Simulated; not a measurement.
# What HF and r²SCAN cost for CH4Si2

CH4Si2 has 7 atoms, and is taken here with a charge of +1 and with spin multiplicity 2. A run at the r²SCAN-D4/def2-SVP level (70 basis functions) took 1.4 s, on 2 threads of an Intel Xeon 6975P-C (Granite Rapids). Every run below took under ten seconds.

Neighbour distances: Si–C 1.74 Å, Si–H 1.45 to 1.49 Å, C–H 1.08 to 1.11 Å. No bond of normal length joins CH3Si and SiH, which come within 2.26 Å. Single points, run with an electronic-structure code. Settings: unrestricted. Hardware for each run: 2 threads of an Intel Xeon 6975P-C (Granite Rapids).
- r²SCAN-D4 (def2-SVP, 70 functions; no search from other starts): 1.4 s; energy −618.69647 hartree
- HF (STO-3G, 27 functions): 0.42 s; energy −610.49852 hartree

No ratio is drawn from the two times, since the runs differ in settings. ⟨S²⟩ of the unrestricted determinant reaches 1.40, against 0.75 for a pure spin state.

The r²SCAN-D4/def2-SVP run was launched with `dft run input.yaml --threads 2 --pin off --max-ram 4350MiB --events-out events.jsonl --progress --plain --runs-dir runs`.

Each time is the wall time of a single run on a host shared with other jobs, which makes it rough. The program was a development build of December 2026, and later builds may differ in speed. Unless noted, its times include a search for a lower state from other starts. Results belong to these settings; their convergence is not shown here.
